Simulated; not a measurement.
# Be2TeI2 at 2 levels of theory: results, times and hardware

The system is a crystal of composition Be2TeI2. A run at the r²SCAN level (10 atoms, 6×6×2 k mesh) needed 17 s, on 1 thread of an AMD EPYC 9R45 (Zen 5).

Cell: 10 atoms, space group P4_2/nmc, edges of 3.981, 3.981 and 19.873 Å, angles of 90°, 31.49 Å³ per atom. Single points with forces and stress, run with an electronic-structure code. Settings: no spin polarisation. Each one ran with 1 thread of an AMD EPYC 9R45 (Zen 5).
- PBE (plane waves to 420 eV with PAW; 4×4×1 mesh): 2.4 s; gap 2.62 eV, pressure 0.1 GPa, largest force 0.015 eV/Å
- r²SCAN (plane waves to 500 eV with PAW; 6×6×2 mesh): 17 s; gap 3.08 eV, pressure −0.2 GPa, largest force 0.018 eV/Å

No cost ratio is given, since the runs differ in settings.

The r²SCAN run was launched with `dft run input.yaml --threads 1 --pin off --max-ram 2560MiB --backend cpu --events-out ev --progress --plain --runs-dir out`.

Times are wall-clock times, each measured once on a host shared with other jobs, which makes it rough. The times of the program are those of a development build of December 2026. Gaps are read on the k mesh, which can miss the band edges. The results hold for the settings shown, and need not be converged.
